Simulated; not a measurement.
# What PBE and CCSD(T) cost for CH5LiSi

CH5LiSi has 8 atoms, and is taken here as neutral and with spin multiplicity 1. A run at the CCSD(T)/def2-TZVPP level (162 basis functions) finished in 12 s, on 2 threads of an Arm Neoverse V2. Every run below took under a minute.

Neighbour distances: Si–C 1.91 Å, Li–Si 2.47 Å, Si–H 1.51 Å, C–H 1.09 Å. Single points, computed with an electronic-structure code. Settings: def2-TZVPP (162 functions). Each one ran with 2 threads of an Arm Neoverse V2.
- PBE-D4: 1.3 s; energy −337.89948 hartree
- r²SCAN-D4: 2.5 s; energy −338.07375 hartree
- B3LYP-D4: 1.7 s; energy −338.17717 hartree
- PBE0-D4: 1.6 s; energy −337.94250 hartree, HOMO–LUMO gap 3.84 eV
- ωB97M-V: 6.5 s; energy −338.06799 hartree
- CCSD(T) (6 frozen orbitals): 12 s; energy −337.57748 hartree, correlation energy −0.41070 hartree

On like hardware and at like settings, r²SCAN-D4 took about 1.9 times as long as PBE-D4, ωB97M-V about 5.0 times and CCSD(T) about 8.9 times.

The CCSD(T) run was launched with `dft run in.yaml --threads 2 --pin off --events-out ev --progress --plain --max-ram 4352MiB`.

Each time is the wall time of a single run on a host shared with other jobs, which makes it rough. The program was a development build of December 2026, and later builds may differ in speed. Unless noted, its times include a search for a lower state from other starts. The results hold for the settings shown, and need not be converged.
